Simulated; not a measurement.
# Pb4Sb: results and run times by method

The system is a crystal of composition Pb4Sb. A relaxation at fixed volume at the r²SCAN level (5 atoms, 10×10×10 k mesh) finished in 2.9 min, on 4 threads of an Arm Neoverse V1. Every run below took under five minutes.

Starting cell: 5 atoms, space group R-3m, edges of 14.261 Å, angles of 14.3°, 31.01 Å³ per atom. Relaxations at fixed volume, run with an electronic-structure code. Settings: a 10×10×10 k mesh; no spin polarisation. Each one ran with 4 threads of an Arm Neoverse V1.
- LDA (plane waves to 420 eV with PAW): 78 s; no gap
- PBE-D4 (plane waves to 420 eV with PAW): 40 s; no gap
- r²SCAN (plane waves to 500 eV with PAW): 2.9 min; no gap

No ratio to PBE-D4 is drawn for r²SCAN, since the runs differ in settings.

The r²SCAN run was launched with `dft run input.yaml --threads 4 --pin off --max-ram 8192MiB --backend cpu --events-out ev --progress --plain --runs-dir out`.

Times are wall-clock times, each measured once on a host shared with other jobs, which makes it rough. The times of the program are those of a development build of December 2026. Results belong to these settings; their convergence is not shown here.
